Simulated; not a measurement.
The cost of calculations on NbAg2

The system is a crystal of composition NbAg2. A relaxation of cell and atoms at the r²SCAN level (3 atoms, 6×6×8 k mesh) needed 19 s, on 1 thread of an Intel Xeon 6975P-C (Granite Rapids).

Starting cell: 3 atoms, space group P6/mmm, edges of 4.792, 4.792 and 2.821 Å, angles of 90°, 90° and 120°, 18.70 Å³ per atom. Relaxation of cell and atoms, run with an electronic-structure code. Settings: plane waves to 500 eV with PAW; a 6×6×8 k mesh; no spin polarisation. r²SCAN took 19 s on 1 thread of an Intel Xeon 6975P-C (Granite Rapids). Result: relaxed volume 17.11 Å³/atom, no gap.

Starting cell: 3 atoms, space group P6/mmm, edges of 4.628, 4.628 and 2.692 Å, angles of 90°, 90° and 120°, 16.64 Å³ per atom. Relaxation of cell and atoms, computed with an electronic-structure code. Settings: plane waves to 420 eV with PAW; a 12×12×16 k mesh; no spin polarisation. PBEsol took 52 s on 1 thread of an Arm Neoverse V1. Result: relaxed volume 16.64 Å³/atom, no gap.

The r²SCAN run was launched with:
    dft run input.yaml --threads 1 --pin off --max-ram 2560MiB --backend cpu --events-out ev --progress --plain --runs-dir out

Times are wall-clock times, each measured once on a host shared with other jobs, which makes it rough. The times of the program are those of a development build of December 2026. The results hold for the settings shown, and need not be converged.
